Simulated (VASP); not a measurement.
Li2Nb: results and run times by method

The system is a crystal of composition Li2Nb. A run at the HSE06 level (3 atoms, 4×4×5 k mesh) took 12 min in VASP, with 1 MPI rank on an AMD EPYC (Zen 5).

Cell: 3 atoms, space group P6/mmm, edges of 4.181, 4.181 and 2.673 Å, angles of 90°, 90° and 120°, 13.48 Å³ per atom. Single points with forces and stress, computed with VASP 6.6.1. Settings: no spin polarisation.

Method  Basis                       k mesh  Gap (eV)  Pressure (GPa)  Wall time  Hardware                                         Notes
PBE     PAW (Li_sv, Nb_sv), 520 eV  7×7×10  none      –               12 s       1 MPI rank, Intel Xeon 6975P-C (Granite Rapids)
HSE06   PAW (Li_sv, Nb_sv), 650 eV  4×4×5   none      17.3            12 min     1 MPI rank, AMD EPYC (Zen 5)                     also fields on a grid

No ratio is drawn from the two times, since the runs differ in hardware and settings. The time of HSE06 includes a first step with PBE, which took 13 s.

Each step of the HSE06 run was launched with:
    mpirun -np 1 vasp_std > vasp.out

Times are wall-clock times, each measured once on a host shared with other jobs, which makes it rough. The 4×4×5 mesh is coarse, and a denser one would cost more. The results hold for the settings shown, and need not be converged.
